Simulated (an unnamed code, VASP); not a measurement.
# CrPbF6 at 2 levels of theory: results, times and hardware

The system is a crystal of composition CrPbF6. A run at the r²SCAN+U level (8 atoms, 5×5×5 k mesh) finished in 12 min in VASP, with 1 MPI rank on an Intel Xeon Platinum 8488C (Sapphire Rapids).

Cell: 8 atoms, space group R-3, edges of 5.196, 5.196 and 5.675 Å, angles of 117.2°, 90° and 120°, 14.08 Å³ per atom. Single point with forces, stress, DOS, Bader charges, populations and fields on a grid, run with the unnamed code. Settings: plane waves to 420 eV with PAW; a 6×6×6 k mesh; no spin polarisation; started from an earlier run; LDA on 1 thread of an Intel Xeon Platinum 8488C (Sapphire Rapids). Result: no gap, pressure −4.6 GPa, largest force 2.286 eV/Å.

The forces show that the atoms are well away from equilibrium.

Another cell: 8 atoms, space group R-3, edges of 5.282, 5.282 and 5.740 Å, angles of 117.4°, 90° and 120°, 14.69 Å³ per atom. Single point with forces, stress and fields on a grid, computed with VASP 6.6.1. Settings: plane waves to 660 eV with PAW (Cr_pv, F, Pb_d); a 5×5×5 k mesh; no spin polarisation. r²SCAN+U (U = 5.57 eV on Cr) took 12 min with 1 MPI rank on an Intel Xeon Platinum 8488C (Sapphire Rapids). Result: gap 1.61 eV, pressure 8.5 GPa, largest force 2.013 eV/Å.

The forces show that the atoms are well away from equilibrium. The time of r²SCAN+U includes a first step with PBE, which took 3.6 min. A busy host probably lengthened the run of r²SCAN+U.

Each step of the r²SCAN+U run was launched with `mpirun -np 1 vasp_std > vasp.out`.

Each time is the wall time of a single run on a shared host, where other jobs can slow it. The unnamed code was a development build of December 2026. Gaps are read on the k mesh, which can miss the band edges. Results belong to these settings; their convergence is not shown here.
